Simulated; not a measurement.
# How long does r²SCAN take for C3H3CaLi?

C3H3CaLi has 8 atoms, and is taken here as neutral and with spin multiplicity 1. A run at the r²SCAN-D4/def2-SVP level (90 basis functions) took 2.1 s, on 2 threads of an Intel Xeon Platinum 8488C (Sapphire Rapids). Every run below took under ten seconds.

Neighbour distances include: Ca–C 2.25 to 2.86 Å, Li–Ca 2.96 Å, C–C 1.26 to 1.36 Å, Li–C 2.18 to 2.19 Å. Single points, computed with an electronic-structure code. Each one ran with 2 threads of an Intel Xeon Platinum 8488C (Sapphire Rapids).

| Method | Basis | Energy (hartree) | Wall time | Notes |
| --- | --- | --- | --- | --- |
| r²SCAN-D4 | def2-SVP (90 functions) | −800.79769 | 2.1 s | no search from other starts |
| HF | STO-3G (36 functions) | −791.04051 | 0.18 s |  |

No cost ratio is given, since the runs differ in settings.

The r²SCAN-D4/def2-SVP run was launched with `dft run input.yaml --threads 2 --pin off --max-ram 4350MiB --events-out events.jsonl --progress --plain --runs-dir runs`.

Each time is the wall time of a single run on a host shared with other jobs, which makes it rough. The program was a development build of December 2026, and later builds may differ in speed. Unless noted, its times include a search for a lower state from other starts. Results belong to these settings; their convergence is not shown here.
